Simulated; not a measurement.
# What PBEsol and HSE06 cost for C44H42

The system is a periodic cell of composition C44H42. A run at the HSE06 level (86 atoms, 1×1×1 k mesh) finished in 13 min, on 7 threads of an Arm Neoverse V2.

Starting cell: 86 atoms, edges of 19.200 Å, angles of 90°. Relaxation of the atoms, run with an electronic-structure code. Further output: populations. Settings: plane waves to 420 eV with PAW; a 1×1×1 k mesh; no spin polarisation. PBEsol took 1.7 min on 7 threads of an Arm Neoverse V2. Result: gap 4.38 eV.

Cell: 86 atoms, edges of 19.200 Å, angles of 90°. Its atoms' positions may differ from those above. Single point with forces, populations and analysis of states, run with an electronic-structure code. Settings: plane waves to 420 eV with PAW; a 1×1×1 k mesh; no spin polarisation. HSE06 took 13 min on 7 threads of an Arm Neoverse V2. Result: gap 5.31 eV, largest force 0.368 eV/Å.

Times are wall-clock times, each measured once on a shared host, where other jobs can slow it. The times of the program are those of a development build of December 2026. Gaps lie between the cell's highest filled and lowest empty level on the k mesh. The results hold for the settings shown, and need not be converged.
